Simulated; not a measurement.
# Timings for AlSnSiH4F: HF and r²SCAN

AlSnSiH4F has 8 atoms, and is taken here as neutral and with spin multiplicity 1. A run at the r²SCAN-D4/def2-SVP level (96 basis functions) needed 1.7 s, on 1 thread of an Intel Xeon 6975P-C (Granite Rapids). Every run below took under ten seconds.

Neighbour distances: Sn–Si 2.58 Å, Al–F 1.70 Å, Si–H 1.54 Å, Al–H 1.54 to 1.78 Å. No bond of normal length joins AlH3F and SnSiH, which come within 2.24 Å. Single points, run with an electronic-structure code. Each run used 1 thread of an Intel Xeon 6975P-C (Granite Rapids).
- r²SCAN-D4 (def2-SVP, 96 functions; no search from other starts; core potential): 1.7 s; energy −848.18118 hartree, HOMO–LUMO gap 1.13 eV
- HF (STO-3G, 54 functions): 0.54 s; energy −6588.16981 hartree

No cost ratio is given, since the runs differ in settings.

The r²SCAN-D4/def2-SVP run was launched with `dft run input.yaml --threads 1 --pin off --max-ram 2610MiB --events-out events.jsonl --progress --plain --runs-dir runs`.

Times are wall-clock times, each measured once on a host shared with other jobs, which makes it rough. The program was a development build of December 2026, and later builds may differ in speed. Unless noted, its times include a search for a lower state from other starts. The results hold for the settings shown, and need not be converged.
